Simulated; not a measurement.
# Timings for C3HSi: PBE, CCSD(T) and more

C3HSi has 5 atoms, and is taken here with a charge of +1 and with spin multiplicity 1. A run at the CCSD(T)/def2-TZVPP level (149 basis functions) needed 14 s, on 2 threads of an AMD EPYC 7B13 (Zen 3). Every run below took under a minute.

Neighbour distances: Si–C 1.86 Å, C–C 1.25 to 1.33 Å, Si–H 1.51 Å. Single points, computed with an electronic-structure code. Settings: def2-TZVPP (149 functions). Each run used 2 threads of an AMD EPYC 7B13 (Zen 3).
- PBE-D4: 1.5 s; energy −403.58594 hartree
- r²SCAN-D4: 2.3 s; energy −403.77134 hartree
- B3LYP-D4: 1.4 s; energy −403.90430 hartree
- PBE0-D4: 1.4 s; energy −403.59967 hartree, HOMO–LUMO gap 2.69 eV
- ωB97M-V: 3.9 s; energy −403.81559 hartree
- CCSD(T) (8 frozen orbitals): 14 s; energy −403.17025 hartree, correlation energy −0.55523 hartree

At the same numerical settings on the same kind of machine, r²SCAN-D4 took about 1.5 times as long as PBE-D4, ωB97M-V about 2.6 times and CCSD(T) about 9.3 times.

The CCSD(T) run was launched with `dft run in.yaml --threads 2 --pin off --events-out ev --progress --plain --max-ram 4352MiB`.

Each time is the wall time of a single run on a host shared with other jobs, which makes it rough. The times of the program are those of a development build of December 2026. Unless noted, its times include a search for a lower state from other starts. The results hold for the settings shown, and need not be converged.
